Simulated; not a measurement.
# Pb4Te3: results and run times by method

Pb4Te3 has 7 atoms, and is taken here as neutral and with spin multiplicity 1. A run at the RPA@PBE/def2-SVP level (182 basis functions) finished in 16 s, on 4 threads of an Arm Neoverse V2, building on an earlier run. Every run below took under a minute.

Neighbour distances: Pb–Pb 3.10 to 3.61 Å, Pb–Te 2.94 to 3.34 Å, Te–Te 2.84 Å. Single points, computed with an electronic-structure code. Settings: no search from other starts; core potential; started from an earlier run. Hardware for each run: 4 threads of an Arm Neoverse V2.

| Method | Basis | Energy (hartree) | Correlation energy (hartree) | HOMO–LUMO gap (eV) | Wall time | Notes |
| --- | --- | --- | --- | --- | --- | --- |
| PBE-D4 | def2-SVP (182 functions) | −1575.99375 | – | 0.83 | 4.9 s |  |
| r²SCAN-D4 | def2-TZVP (350 functions) | −1576.58116 | – | 0.99 | 24 s |  |
| PBE0-D4 | def2-SVP (182 functions) | −1575.90529 | – | 1.98 | 10 s |  |
| MP2 | def2-SVP (182 functions) | −1569.32431 | −0.77309 | – | 11 s | 28 frozen orbitals |
| RPA@PBE | def2-SVP (182 functions) | −1569.63138 | −1.17680 | – | 16 s | 28 frozen orbitals |

No ratio to PBE-D4/def2-SVP is drawn for the higher levels, because of different settings or a start from an earlier run.

The RPA@PBE/def2-SVP run was launched with `dft run in.yaml --threads 4 --pin off --events-out ev --progress --plain --max-ram 4787MiB`.

Each time is the wall time of a single run on a shared host, where other jobs can slow it. The times of the program are those of a development build of December 2026. The results hold for the settings shown, and need not be converged.
